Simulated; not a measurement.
# What HF and r²SCAN cost for C2H5GaSi

C2H5GaSi has 9 atoms, and is taken here as neutral and with spin multiplicity 1. A run at the r²SCAN-D4/def2-SVP level (103 basis functions) finished in 1.7 s, on 2 threads of an Arm Neoverse V2.

Neighbour distances include: Ga–C 2.11 Å, Si–C 1.76 Å, C–C 1.54 Å, Si–H 1.47 Å. Single points, run with an electronic-structure code. Hardware for each run: 2 threads of an Arm Neoverse V2.

| Method | Basis | Energy (hartree) | Wall time | Notes |
| --- | --- | --- | --- | --- |
| r²SCAN-D4 | def2-SVP (103 functions) | −2293.00663 | 1.7 s | no search from other starts |
| HF | STO-3G (42 functions) | −2264.02576 | 0.80 s |  |

No ratio is drawn from the two times, since the runs differ in settings.

The r²SCAN-D4/def2-SVP run was launched with `dft run input.yaml --threads 2 --pin off --max-ram 4350MiB --events-out events.jsonl --progress --plain --runs-dir runs`.

Each time is the wall time of a single run on a host shared with other jobs, which makes it rough. The program was a development build of December 2026, and later builds may differ in speed. Unless noted, its times include a search for a lower state from other starts. The results hold for the settings shown, and need not be converged.
